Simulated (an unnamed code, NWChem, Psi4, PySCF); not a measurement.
# The cost of calculations on CClF3

CClF3 has 5 atoms, and is taken here with a charge of +1 and with spin multiplicity 2. A run at the CCSD(T)/def2-SVPD level (116 basis functions) took 9.2 min in the unnamed code, on 1 thread of an Arm Neoverse V1.

Neighbour distances: C–Cl 1.76 Å, C–F 1.32 Å. Single points, computed with the unnamed code. Settings: unrestricted.

| Method | Basis | Energy (hartree) | Correlation energy (hartree) | Wall time | Hardware | Notes |
| --- | --- | --- | --- | --- | --- | --- |
| PBE | def2-SVPD (116 functions) | −796.49307 | – | 91 s | 1 thread, Arm Neoverse V1 |  |
| SVWN5 | def2-SVPD (116 functions) | −793.29940 | – | 35 s | 1 thread, Arm Neoverse V1 |  |
| r²SCAN-D4 | def2-TZVPP | −797.36653 | – | 2.2 min | 4 threads, AMD EPYC (Zen 3) |  |
| HF | def2-SVPD (116 functions) | −794.83956 | – | 81 s | 1 thread, Arm Neoverse V1 |  |
| B3LYP | def2-SVPD (116 functions) | −796.99196 | – | 4.4 min | 1 thread, Arm Neoverse V1 |  |
| BHLYP | def2-SVPD (116 functions) | −796.84061 | – | 4.2 min | 1 thread, Arm Neoverse V1 |  |
| CAM-B3LYP | def2-SVPD (116 functions) | −796.90893 | – | 4.8 min | 1 thread, Arm Neoverse V1 |  |
| B2PLYP | def2-TZVPP | −797.20893 | – | 2.0 min | 4 threads, AMD EPYC (Zen 3) | 9 frozen orbitals |
| MP2 | def2-SVPD (116 functions) | −795.66807 | −0.82850 | 2.7 min | 1 thread, Arm Neoverse V1 | 9 frozen orbitals |
| RPA@PBE | def2-SVPD (116 functions) | −796.03254 | −1.29329 | 2.2 min | 1 thread, Arm Neoverse V1 | 9 frozen orbitals |
| CCSD(T) | def2-SVPD (116 functions) | −795.71513 | −0.87557 | 9.2 min | 1 thread, Arm Neoverse V1 | 9 frozen orbitals |
| CCSD(T) | def2-TZVPP | −796.51256 | −1.11023 | 6.0 min | 4 threads, AMD EPYC (Zen 3) | 9 frozen orbitals |

No ratio to PBE/def2-SVPD is drawn for the higher levels, because of different hardware or settings or searches for a lower state. MP2/def2-SVPD gives 95 % of the correlation energy of CCSD(T)/def2-SVPD.

The geometry is the same as above. Single points, computed with Psi4 1.11. Settings: def2-SVPD (116 functions); unrestricted.

| Method | Energy (hartree) | Correlation energy (hartree) | Notes |
| --- | --- | --- | --- |
| BLYP | −796.96523 | – | also forces |
| TPSS | −797.03720 | – | also forces |
| HF | −794.83956 | – | also forces |
| ωB97M-V | −796.87957 | – |  |
| B2PLYP | −796.59028 | – | 9 frozen orbitals; density fitting for correlation |
| MP2 | −795.66807 | −0.82850 | 9 frozen orbitals |
| MP3 | −795.67801 | −0.83845 | 9 frozen orbitals |

The geometry is the same as above. Single points, computed with PySCF 2.14.0. Settings: def2-SVPD (116 functions); unrestricted. Each one ran with 1 thread of an Arm Neoverse V1.

| Method | Energy (hartree) | Notes |
| --- | --- | --- |
| PBE | −796.49307 |  |
| r²SCAN | −796.81331 |  |
| B3LYP | −796.99196 |  |
| B2PLYP | −796.59023 | 9 frozen orbitals |

The geometry is the same as above. Single points, computed with NWChem 7.3.0. Settings: def2-SVPD (116 functions); unrestricted.

| Method | Energy (hartree) | Notes |
| --- | --- | --- |
| PBE | −796.49305 |  |
| TPSS | −797.03715 |  |
| ωB97X | −796.90370 |  |
| B2PLYP | −796.59023 | 9 frozen orbitals |

The CCSD(T)/def2-SVPD run was launched with `dft run in.yaml --threads 1 --pin off --max-ram 3480MiB --events-out events.jsonl --progress --plain --runs-dir runs`.

Times are wall-clock times, each measured once on a host shared with other jobs, which makes it rough. The times of the unnamed code are those of a development build of December 2026. Unless noted, its times include a search for a lower state from other starts. The results hold for the settings shown, and need not be converged.
